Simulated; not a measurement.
# Timings for WH3: PBE, CCSD(T) and more

WH3 has 4 atoms, and is taken here with a charge of +1 and with spin multiplicity 3, which need not be its ground state. A run at the CCSD(T)/def2-QZVPP level (171 basis functions) took 12 s, on one NVIDIA H100 GPU and 2 threads of an AMD EPYC 7R13 (Zen 3). Every run below took under a minute.

Neighbour distances: W–H 1.71 Å. Single points, computed with an electronic-structure code. Settings: unrestricted; core potential.

| Method | Basis | Energy (hartree) | Correlation energy (hartree) | Wall time | Hardware | Notes |
| --- | --- | --- | --- | --- | --- | --- |
| BLYP | def2-QZVPP (171 functions) | −68.43237 | – | 2.9 s | 1 × NVIDIA H100 + 2 threads, AMD EPYC 7R13 (Zen 3) |  |
| PBE | def2-QZVPP (171 functions) | −68.47419 | – | 3.1 s | 1 × NVIDIA H100 + 2 threads, AMD EPYC 7R13 (Zen 3) |  |
| B97M-V | def2-QZVPP (171 functions) | −68.44668 | – | 11 s | 1 × NVIDIA H100 + 2 threads, AMD EPYC 7R13 (Zen 3) |  |
| r²SCAN | def2-QZVPP (171 functions) | −68.47917 | – | 7.0 s | 1 × NVIDIA H100 + 2 threads, AMD EPYC 7R13 (Zen 3) |  |
| HF | def2-QZVPP (171 functions) | −67.76013 | – | 13 s | 1 thread, AMD EPYC 7R13 (Zen 3) |  |
| B3LYP | def2-QZVPP (171 functions) | −68.47763 | – | 2.9 s | 1 × NVIDIA H100 + 2 threads, AMD EPYC 7R13 (Zen 3) |  |
| PBE0 | def2-QZVPP (171 functions) | −68.42992 | – | 3.0 s | 1 × NVIDIA H100 + 2 threads, AMD EPYC 7R13 (Zen 3) |  |
| ωB97M-V | def2-QZVPP (171 functions) | −68.33474 | – | 7.0 s | 1 × NVIDIA H100 + 2 threads, AMD EPYC 7R13 (Zen 3) |  |
| B2PLYP | def2-QZVPP (171 functions) | −68.24399 | – | 4.1 s | 1 × NVIDIA H100 + 2 threads, AMD EPYC 7R13 (Zen 3) | 4 frozen orbitals |
| RPA@PBE | def2-SVP (47 functions) | −67.99039 | −0.28598 | 26 s | 1 thread, Intel Xeon at 2.5 GHz | 4 frozen orbitals |
| CCSD(T) | def2-QZVPP (171 functions) | −67.95365 | −0.19352 | 12 s | 1 × NVIDIA H100 + 2 threads, AMD EPYC 7R13 (Zen 3) | 4 frozen orbitals |

No ratio to PBE/def2-QZVPP is drawn for the higher levels, because of different hardware or settings or searches for a lower state.

The CCSD(T)/def2-QZVPP run was launched with `dft run in.yaml --threads 2 --pin off --events-out ev --progress --plain --max-ram 15360MiB --backend cuda --devices 0, --max-vram 18GiB`.

Each time is the wall time of a single run on a shared host, where other jobs can slow it. Other jobs may have used the GPU too. The times of the program are those of a development build of December 2026. Unless noted, its times include a search for a lower state from other starts. The results hold for the settings shown, and need not be converged.
